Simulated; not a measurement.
# LiAl47O71: results and run times by method

The system is a supercell of composition LiAl47O71. A run at the HSE06 level (119 atoms, 1×1×1 shifted k mesh) took 61 s, on one NVIDIA H100 GPU and 2 threads of an AMD EPYC 7R13 (Zen 3). Every run below took under five minutes.

Cell: 119 atoms, edges of 9.548, 9.548 and 13.014 Å, angles of 90°, 90° and 120°, 8.63 Å³ per atom. Single points with forces, populations and analysis of states, run with an electronic-structure code. Settings: a 1×1×1 shifted k mesh; no spin polarisation; symmetry off.

| Method | Basis | Gap (eV) | Largest force (eV/Å) | Wall time | Hardware | Notes |
| --- | --- | --- | --- | --- | --- | --- |
| LDA | PAW, 420 eV | 3.93 | 0.169 | 5.6 s | 1 × NVIDIA H100 + 4 threads, AMD EPYC 7R13 (Zen 3) |  |
| PBE | PAW, 420 eV | 4.06 | 0.134 | 4.7 s | 1 × NVIDIA H100 + 4 threads, AMD EPYC 7R13 (Zen 3) |  |
| r²SCAN | PAW, 500 eV | 4.52 | 0.172 | 8.4 s | 1 × NVIDIA H100 + 4 threads, AMD EPYC 7R13 (Zen 3) |  |
| HSE06 | PAW, 420 eV | 5.67 | 0.316 | 61 s | 1 × NVIDIA H100 + 2 threads, AMD EPYC 7R13 (Zen 3) | also fields on a grid |
| PBE0 | PAW, 420 eV | 6.42 | 0.308 | 38 s | 1 × NVIDIA H100 + 4 threads, AMD EPYC 7R13 (Zen 3) |  |

No ratio to PBE is drawn for r²SCAN, HSE06 or PBE0, because of different hardware or settings or a GPU on a shared host. From PBE to HSE06 the gap goes from 4.06 to 5.67 eV.

The HSE06 run was launched with `dft run in.yaml --threads 2 --pin off --max-ram 20900MiB --runs-dir r --events-out ev --progress --plain --backend cuda --devices 0, --max-vram 18GiB`.

Times are wall-clock times, each measured once on a host shared with other jobs, which makes it rough. Other jobs may have used the GPU too. The program was a development build of December 2026, and later builds may differ in speed. Gaps lie between the cell's highest filled and lowest empty level on the k mesh. The 1×1×1 mesh is coarse, and a denser one would cost more. The results hold for the settings shown, and need not be converged.
